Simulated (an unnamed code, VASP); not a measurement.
# The cost of calculations on Al16N17

The system is a supercell of composition Al16N17 with a charge of −1 per cell. A run at the PBE0 level (33 atoms, 1×1×1 k mesh) took 2.5 min in VASP, on one NVIDIA H100 GPU and 1 MPI rank on an AMD EPYC 7R13 (Zen 3).

Cell: 33 atoms, edges of 6.260, 6.260 and 10.035 Å, angles of 90°, 90° and 120°, 10.32 Å³ per atom. Single points with forces and stress, run with VASP 6.6.1. Settings: plane waves to 520 eV with PAW (Al, N); a 1×1×1 k mesh; no spin polarisation.
- PBE: 57 s with 1 MPI rank on an AMD EPYC (Zen 5); largest force 0.011 eV/Å
- PBE0 (PRECFOCK = Fast): 2.5 min on one NVIDIA H100 GPU and 1 MPI rank on an AMD EPYC 7R13 (Zen 3); largest force 0.259 eV/Å

No ratio is drawn from the two times, since the runs differ in hardware. The time of PBE0 includes a first step with PBE, which took 46 s.

Another structure of this composition: 33 atoms, edges of 6.228, 6.228 and 9.967 Å, angles of 90°, 90° and 120°, 10.14 Å³ per atom. Single points with forces, populations and analysis of states, computed with the unnamed code. Settings: a 1×1×1 shifted k mesh; no spin polarisation; symmetry off.
- r²SCAN (plane waves to 500 eV with PAW): gap 4.55 eV, largest force 0.223 eV/Å
- HSE06 (plane waves to 420 eV with PAW): gap 5.34 eV, largest force 0.322 eV/Å

Each step of the PBE0 run was launched with `mpirun -np 1 vasp_gam > vasp.out`.

Times are wall-clock times, each measured once on a host shared with other jobs, which makes it rough. Other jobs may have used the GPU too. The unnamed code was a development build of December 2026. Gaps lie between the cell's highest filled and lowest empty level on the k mesh. The 1×1×1 mesh is coarse, and a denser one would cost more. Results belong to these settings; their convergence is not shown here.
